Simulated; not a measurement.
AlSi2NH6F2 at 2 levels of theory: results, times and hardware

AlSi2NH6F2 has 12 atoms, and is taken here with a charge of +1 and with spin multiplicity 2. A run at the RPA@HF/aug-pcseg-2 level (426 basis functions) took 5.0 min, on 4 threads of an Intel Xeon Platinum 8259CL (Cascade Lake). Every run below took under ten minutes.

Neighbour distances: Al–F 1.52 to 1.73 Å, Si–N 1.69 to 1.81 Å, Al–N 1.62 Å, Si–H 1.40 to 1.60 Å. The geometry need not be a minimum. Single point, computed with an electronic-structure code. Settings: aug-pcseg-2 (426 functions); restricted open-shell. RPA@HF (18 frozen orbitals) took 5.0 min on 4 threads of an Intel Xeon Platinum 8259CL (Cascade Lake). Result: energy −1077.76068 hartree, correlation energy −1.19357 hartree.

Another geometry was used too. Neighbour distances: Al–F 1.61 to 1.67 Å, Si–N 1.72 to 1.76 Å, Al–N 1.79 Å, Si–H 1.41 to 1.50 Å. The geometry need not be a minimum. Single point, computed with an electronic-structure code. Settings: pcseg-2 (276 functions); unrestricted. LC-ωPBE took 8.0 s on 4 threads of an Intel Xeon Platinum 8259CL (Cascade Lake). Result: energy −1079.06561 hartree.

The RPA@HF/aug-pcseg-2 run was launched with:
    dft run in.yaml --threads 4 --pin off --events-out ev --progress --plain --max-ram 11315MiB

Times are wall-clock times, each measured once on a host shared with other jobs, which makes it rough. The times of the program are those of a development build of December 2026. Unless noted, its times include a search for a lower state from other starts. The results hold for the settings shown, and need not be converged.
